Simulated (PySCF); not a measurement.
The cost of calculations on C2H9Si

C2H9Si has 12 atoms, and is taken here as neutral and with spin multiplicity 2. A run at the CCSD(T)/def2-TZVP level (153 basis functions) finished in 13 min in PySCF, on 2 threads of an AMD EPYC 7R43 (Zen 3).

Neighbour distances: Si–C 1.87 Å, Si–H 1.49 to 1.61 Å, C–H 1.08 to 1.09 Å. No bond of normal length joins CH6Si and CH3, which come within 1.62 Å. The geometry comes from a search for a transition state. Single points, computed with PySCF 2.14.0. Settings: unrestricted; density fitting. Each run used 2 threads of an AMD EPYC 7R43 (Zen 3).

Method     Basis                       Energy (hartree)  Correlation energy (hartree)  Dipole (D)  Wall time  Notes
PBE-D4     def2-TZVPP (230 functions)  −370.80022        –                             0.79        20 s
SVWN5      def2-TZVPP (230 functions)  −369.09774        –                             0.82        15 s
r²SCAN-D4  def2-TZVPP (230 functions)  −370.99463        –                             0.79        43 s
B3LYP-D4   def2-TZVPP (230 functions)  −371.11977        –                             0.73        21 s
PBE0-D4    def2-TZVPP (230 functions)  −370.84765        –                             0.76        4.3 min
ωB97M-V    def2-TZVPP (230 functions)  −370.97280        –                             0.73        87 s
B2PLYP     def2-TZVPP (230 functions)  −370.86199        –                             –           2.6 min    7 frozen orbitals
MP2        def2-TZVPP (230 functions)  −370.35898        −0.49173                      –           60 s       7 frozen orbitals
CCSD(T)    def2-TZVP (153 functions)   −370.41010        −0.54560                      –           13 min     7 frozen orbitals

On like hardware and at like settings, ωB97M-V/def2-TZVPP took about 4.5 times as long as PBE-D4/def2-TZVPP, B2PLYP/def2-TZVPP about 7.9 times and MP2/def2-TZVPP about 3.1 times. No ratio to PBE-D4/def2-TZVPP is drawn for CCSD(T)/def2-TZVP, since the runs differ in settings.

The CCSD(T)/def2-TZVP run was launched with:
    python input.py

Each time is the wall time of a single run on a host shared with other jobs, which makes it rough. Results belong to these settings; their convergence is not shown here.
